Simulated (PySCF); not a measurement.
# C8H9N: results and run times by method

C8H9N (SMILES C=Nc1cccc(C)c1) has 18 atoms, and is taken here as neutral and with spin multiplicity 1. An NMR calculation at the PBE0/pcSseg-1 level (198 basis functions) finished in 35 s in PySCF, on 1 thread of an Arm Neoverse V1.

Neighbour distances: C–N 1.25 to 1.39 Å, C–C 1.38 to 1.50 Å, C–H 1.08 to 1.09 Å. NMR calculations with field gradients, computed with PySCF 2.14.0 (with in-house routines). Settings: density fitting. Each one ran with 1 thread of an Arm Neoverse V1.
- LDA (STO-3G, 54 functions; also a triplet excitation): 10 s; mean C shielding 134.0 ppm, mean H shielding 27.23 ppm, HOMO–LUMO gap 3.52 eV
- PBE0 (pcSseg-1, 198 functions): 35 s; mean C shielding 62.7 ppm, mean H shielding 25.99 ppm, HOMO–LUMO gap 5.48 eV

No ratio is drawn from the two times, since the runs differ in settings.

Each time is the wall time of a single run on a shared host, where other jobs can slow it. Results belong to these settings; their convergence is not shown here.
